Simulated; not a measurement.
Si3H4O: results and run times by method

Si3H4O (SMILES [Si]=[O+][SiH][SiH3]) has 8 atoms, and is taken here with a charge of +1 and with spin multiplicity 2. A run at the CCSD(T)/def2-SVP level (88 basis functions) took 8.4 s, on 2 threads of an Intel Xeon Platinum 8259CL (Cascade Lake). Every run below took under a minute.

Neighbour distances: Si–Si 2.37 Å, Si–O 1.58 to 1.77 Å, Si–H 1.48 to 1.49 Å. Single points, computed with an electronic-structure code. Settings: unrestricted. Hardware for each run: 2 threads of an Intel Xeon Platinum 8259CL (Cascade Lake).

Method   Basis                       Energy (hartree)  Correlation energy (hartree)  Wall time  Notes
MP2      def2-TZVPP (213 functions)  −944.35239        −0.52680                      14 s       16 frozen orbitals
CCSD(T)  def2-SVP (88 functions)     −943.90474        −0.48673                      8.4 s      16 frozen orbitals

No ratio is drawn from the two times, since the runs differ in settings.

Another geometry was used too. Neighbour distances: Si–Si 2.33 Å, Si–O 1.60 to 1.64 Å, Si–H 1.46 to 1.47 Å. Single point, run with an electronic-structure code. Settings: def2-SVP (88 functions); unrestricted; no search from other starts. r²SCAN-D4 took 2.5 s on 2 threads of an Intel Xeon Platinum 8259CL (Cascade Lake). Result: energy −945.36740 hartree.

The CCSD(T)/def2-SVP run was launched with:
    dft run input.yaml --threads 2 --pin off --max-ram 4350MiB --events-out events.jsonl --progress --plain --runs-dir runs

Each time is the wall time of a single run on a host shared with other jobs, which makes it rough. The times of the program are those of a development build of December 2026. Unless noted, its times include a search for a lower state from other starts. Results belong to these settings; their convergence is not shown here.
